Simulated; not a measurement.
What HF and r²SCAN cost for CH4GeLi

CH4GeLi has 7 atoms, and is taken here with a charge of −1 and with spin multiplicity 1. A run at the r²SCAN-D4/def2-SVPD level (102 basis functions) needed 1.3 s, on 2 threads of an Arm Neoverse V2.

Neighbour distances include: Ge–C 1.84 Å, Li–Ge 2.72 Å, Li–C 2.25 Å, C–H 1.09 to 1.10 Å. No bond of normal length joins CH3GeLi and H, which come within 1.99 Å. Single points, computed with an electronic-structure code. Hardware for each run: 2 threads of an Arm Neoverse V2.

Method     Basis                      Energy (hartree)  Wall time  Notes
r²SCAN-D4  def2-SVPD (102 functions)  −2124.66528       1.3 s      no search from other starts
HF         STO-3G (32 functions)      −2098.62389       0.10 s

No cost ratio is given, since the runs differ in settings.

The r²SCAN-D4/def2-SVPD run was launched with:
    dft run input.yaml --threads 2 --pin off --max-ram 4350MiB --events-out events.jsonl --progress --plain --runs-dir runs

Times are wall-clock times, each measured once on a host shared with other jobs, which makes it rough. The program was a development build of December 2026, and later builds may differ in speed. Unless noted, its times include a search for a lower state from other starts. Results belong to these settings; their convergence is not shown here.
